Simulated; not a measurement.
# C4H9BO2: results and run times by method

C4H9BO2 (SMILES C[O+]1[BH2-]C2COC21) has 16 atoms, and is taken here as neutral and with spin multiplicity 1. A run at the CCSD(T)/def2-SVP level (143 basis functions) finished in 61 s, on 2 threads of an Arm Neoverse V2. Every run below took under five minutes.

Neighbour distances include: C–O 1.39 to 1.49 Å, B–O 1.71 Å, C–C 1.52 to 1.54 Å, B–C 1.63 Å. Single points, computed with an electronic-structure code. Each run used 2 threads of an Arm Neoverse V2.

| Method | Basis | Energy (hartree) | Correlation energy (hartree) | Wall time | Notes |
| --- | --- | --- | --- | --- | --- |
| MP2 | def2-TZVPP (343 functions) | −332.42649 | −1.25756 | 17 s | 7 frozen orbitals |
| CCSD(T) | def2-SVP (143 functions) | −331.90199 | −1.11073 | 61 s | 7 frozen orbitals |

No ratio is drawn from the two times, since the runs differ in settings.

The CCSD(T)/def2-SVP run was launched with `dft run input.yaml --threads 2 --pin off --max-ram 5220MiB --events-out events.jsonl --progress --plain --runs-dir runs`.

Times are wall-clock times, each measured once on a shared host, where other jobs can slow it. The times of the program are those of a development build of December 2026. Unless noted, its times include a search for a lower state from other starts. The results hold for the settings shown, and need not be converged.
